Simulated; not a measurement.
# TiH2Cl3F: results and run times by method

TiH2Cl3F has 7 atoms, and is taken here as neutral and with spin multiplicity 1. A geometry optimisation at the PBE0/def2-SVP level (109 basis functions) needed 15 s, on 4 threads of an Arm Neoverse V2. Every run below took under a minute.

Neighbour distances at the start: Ti–Cl 2.16 to 2.31 Å, Ti–F 1.71 Å, H–H 0.72 Å. No bond of normal length joins TiCl3F and H2, which come within 2.58 Å. Geometry optimisation, computed with an electronic-structure code. Settings: def2-SVP (109 functions). PBE0 took 15 s on 4 threads of an Arm Neoverse V2. Result: energy −2329.97786 hartree, dipole 0.14 D.

Neighbour distances at the start: Ti–Cl 2.19 Å, Ti–F 1.79 Å, H–H 0.72 Å. No bond of normal length joins TiCl3F and H2, which come within 2.13 Å. Geometry optimisation, computed with an electronic-structure code. Settings: def2-SVP (109 functions). BLYP-D4 took 12 s on 2 threads of an Intel Xeon 6975P-C (Granite Rapids). Result: energy −2330.77386 hartree, dipole 0.15 D.

The PBE0 run was launched with `dft run input.yaml --threads 4 --pin off --max-ram 5120MiB --backend cpu --events-out ev --progress --plain --runs-dir out`.

Times are wall-clock times, each measured once on a shared host, where other jobs can slow it. The program was a development build of December 2026, and later builds may differ in speed. Unless noted, its times include a search for a lower state from other starts. The results hold for the settings shown, and need not be converged.
